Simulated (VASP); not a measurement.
# Timings for HfH3: LDA and r²SCAN

The system is a crystal of composition HfH3. A relaxation of cell and atoms at the r²SCAN level (8 atoms, 9×9×12 k mesh) took 19 min in VASP, with 1 MPI rank on an Intel Xeon.

Starting cell: 8 atoms, space group P6_3/mmc, edges of 4.749, 4.749 and 3.203 Å, angles of 90°, 90° and 120°, 7.82 Å³ per atom. Relaxations of cell and atoms, run with VASP 6.6.1. Settings: no spin polarisation.

| Method | Basis | k mesh | Relaxed volume (Å³/atom) | Gap (eV) | Wall time | Hardware |
| --- | --- | --- | --- | --- | --- | --- |
| LDA | PAW (H, Hf_pv), 500 eV | 11×11×14 | 7.36 | none | 19 min | 1 MPI rank, Intel Xeon Platinum 8481C (Sapphire Rapids) |
| r²SCAN | PAW (H, Hf_pv), 600 eV | 9×9×12 | 7.71 | none | 19 min | 1 MPI rank, Intel Xeon |

No ratio is drawn from the two times, since the runs differ in hardware and settings. The time of r²SCAN includes a first step with PBE, which took 61 s.

Each step of the r²SCAN run was launched with `mpirun -np 1 vasp_std > vasp.out`.

Each time is the wall time of a single run on a host shared with other jobs, which makes it rough. Results belong to these settings; their convergence is not shown here.
